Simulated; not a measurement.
# SnSi2HCl at 2 levels of theory: results, times and hardware

SnSi2HCl (SMILES [Cl][Sn]1=[Si]=[SiH]1) has 5 atoms, and is taken here as neutral and with spin multiplicity 1. A run at the r²SCAN-D4/def2-SVP level (85 basis functions) needed 1.8 s, on 1 thread of an AMD EPYC 9R45 (Zen 5). Every run below took under ten seconds.

Neighbour distances: Sn–Cl 2.52 Å, Sn–Si 2.57 to 2.77 Å, Si–Si 2.36 Å, Si–H 1.49 Å. Single points, run with an electronic-structure code. Each run used 1 thread of an AMD EPYC 9R45 (Zen 5).

| Method | Basis | Energy (hartree) | HOMO–LUMO gap (eV) | Wall time | Notes |
| --- | --- | --- | --- | --- | --- |
| r²SCAN-D4 | def2-SVP (85 functions) | −1253.69597 | 0.05 | 1.8 s | no search from other starts; core potential |
| HF | STO-3G (55 functions) | −6989.56016 | – | 0.74 s |  |

No ratio is drawn from the two times, since the runs differ in settings.

The r²SCAN-D4/def2-SVP run was launched with `dft run input.yaml --threads 1 --pin off --max-ram 2610MiB --events-out events.jsonl --progress --plain --runs-dir runs`.

Each time is the wall time of a single run on a host shared with other jobs, which makes it rough. The times of the program are those of a development build of December 2026. Unless noted, its times include a search for a lower state from other starts. Results belong to these settings; their convergence is not shown here.
